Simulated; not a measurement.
# How long does CCSD(T) take for CH6Cl2Si2?

CH6Cl2Si2 (SMILES [SiH3]C([SiH3])(Cl)Cl) has 11 atoms, and is taken here as neutral and with spin multiplicity 1. A run at the CCSD(T)/def2-TZVPP level (283 basis functions) took 4.0 min, on 4 threads of an Arm Neoverse V1. Every run below took under five minutes.

Neighbour distances: C–Cl 1.79 Å, Si–C 1.90 Å, Si–H 1.48 Å. Single points, run with an electronic-structure code. Each run used 4 threads of an Arm Neoverse V1.

| Method | Basis | Energy (hartree) | Correlation energy (hartree) | HOMO–LUMO gap (eV) | Dipole (D) | Wall time | Notes |
| --- | --- | --- | --- | --- | --- | --- | --- |
| PBE-D4 | def2-TZVPP (283 functions) | −1540.41801 | – | 4.81 | 1.20 | 3.4 s | also forces |
| r²SCAN-D4 | def2-TZVPP (283 functions) | −1541.00774 | – | 5.26 | 1.35 | 7.0 s | also forces |
| PBE0-D4 | def2-TZVPP (283 functions) | −1540.55616 | – | 7.08 | – | 5.5 s |  |
| ωB97M-V | def2-TZVPP (283 functions) | −1541.02852 | – | 11.24 | 1.35 | 18 s | also forces |
| ωB97X-V | def2-TZVPP (283 functions) | −1540.90994 | – | 11.62 | – | 12 s |  |
| B2PLYP | def2-TZVPP (283 functions) | −1540.60137 | – | – | – | 8.0 s | 21 frozen orbitals |
| MP2 | def2-QZVPP (517 functions) | −1539.19034 | −0.87744 | – | – | 32 s | 21 frozen orbitals |
| CCSD(T) | def2-TZVPP (283 functions) | −1539.18662 | −0.91909 | – | – | 4.0 min | 21 frozen orbitals |

On like hardware and at like settings, r²SCAN-D4/def2-TZVPP took about 2.1 times as long as PBE-D4/def2-TZVPP, and ωB97M-V/def2-TZVPP about 5.1 times. No ratio to PBE-D4/def2-TZVPP is drawn for the other higher levels, since the runs differ in settings.

The CCSD(T)/def2-TZVPP run was launched with `dft run in.yaml --threads 4 --pin off --events-out ev --progress --plain --max-ram 10444MiB`.

Each time is the wall time of a single run on a shared host, where other jobs can slow it. The program was a development build of December 2026, and later builds may differ in speed. Unless noted, its times include a search for a lower state from other starts. Results belong to these settings; their convergence is not shown here.
